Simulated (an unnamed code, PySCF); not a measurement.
# What PBE and CCSD(T) cost for ZrN3H7O

ZrN3H7O has 12 atoms, and is taken here as neutral and with spin multiplicity 1. A run at the CCSD(T)/def2-QZVPP level (515 basis functions) finished in 84 s in the unnamed code, on one NVIDIA H100 GPU and 2 threads of an AMD EPYC 7R13 (Zen 3).

Neighbour distances: Zr–O 1.94 Å, Zr–N 2.05 Å, O–H 0.95 Å, N–H 1.02 Å. Single points, run with the unnamed code. Settings: core potential. Hardware for each run: one NVIDIA H100 GPU and 2 threads of an AMD EPYC 7R13 (Zen 3).

| Method | Basis | Energy (hartree) | Dipole (D) | Wall time | Notes |
| --- | --- | --- | --- | --- | --- |
| PBE-D4 | def2-TZVPP | −290.79156 | 0.53 | 1.8 s | also forces |
| r²SCAN-D4 | def2-TZVPP | −290.94857 | 0.55 | 2.4 s | also forces |
| B3LYP-D4 | def2-TZVPP | −291.09059 | 0.57 | 2.1 s | also forces |
| PBE0-D4 | def2-TZVPP | −290.76773 | 0.56 | 2.2 s | also forces |
| ωB97M-V | def2-TZVPP | −290.87286 | 0.64 | 2.8 s | also forces |
| PBE-QIDH | def2-TZVPP | −290.67134 | – | 2.1 s |  |
| MP2 | def2-TZVPP | −290.37069 | – | 1.7 s |  |
| CCSD(T) | def2-TZVPP | −290.44034 | – | 3.8 s |  |
| CCSD(T) | def2-QZVPP (515 functions) | −290.57516 | – | 84 s |  |

No ratio to PBE-D4/def2-TZVPP is drawn for the higher levels, because of different settings or a GPU on a shared host.

Another geometry was used too. Neighbour distances: Zr–O 1.93 Å, Zr–N 2.05 Å, O–H 0.95 Å, N–H 1.01 Å. Single points, computed with the unnamed code. Settings: def2-TZVPP; core potential. Each one ran with 4 threads of an Arm Neoverse V1.

| Method | Energy (hartree) | Correlation energy (hartree) | HOMO–LUMO gap (eV) | Wall time | Notes |
| --- | --- | --- | --- | --- | --- |
| BLYP-D4 | −290.97724 | – | 4.55 | 2.9 s |  |
| RPA@PBE | −290.97699 | −1.93386 | – | 8.5 s | 4 frozen orbitals |

On like hardware and at like settings, RPA@PBE took about 2.9 times as long as BLYP-D4.

Neighbour distances: Zr–O 1.93 Å, Zr–N 2.05 Å, O–H 0.95 Å, N–H 1.01 Å. Single points, computed with PySCF 2.14.0. Settings: density fitting; core potential. Hardware for each run: 2 threads of an Arm Neoverse V2.

| Method | Basis | Energy (hartree) | Correlation energy (hartree) | HOMO–LUMO gap (eV) | Dipole (D) | Notes |
| --- | --- | --- | --- | --- | --- | --- |
| PBE-D4 | def2-TZVPP (278 functions) | −290.79136 | – | 4.67 | 0.52 |  |
| r²SCAN-D4 | def2-TZVPP (278 functions) | −290.94890 | – | 5.41 | 0.54 |  |
| ωB97M-V | def2-TZVPP (278 functions) | −290.87328 | – | 9.94 | 0.63 |  |
| B2PLYP | def2-TZVPP (278 functions) | −290.78935 | – | – | – | 4 frozen orbitals |
| MP2 | def2-TZVPP (278 functions) | −290.37080 | −1.25332 | – | – | 4 frozen orbitals |
| CCSD(T) | def2-SVP (122 functions) | −289.82957 | −1.02491 | – | – | 4 frozen orbitals |

The CCSD(T)/def2-SVP run was launched with `python input.py`.

Each time is the wall time of a single run on a host shared with other jobs, which makes it rough. Other jobs may have used the GPU too. The unnamed code was a development build of December 2026, and later builds may differ in speed. Unless noted, its times include a search for a lower state from other starts. Results belong to these settings; their convergence is not shown here.
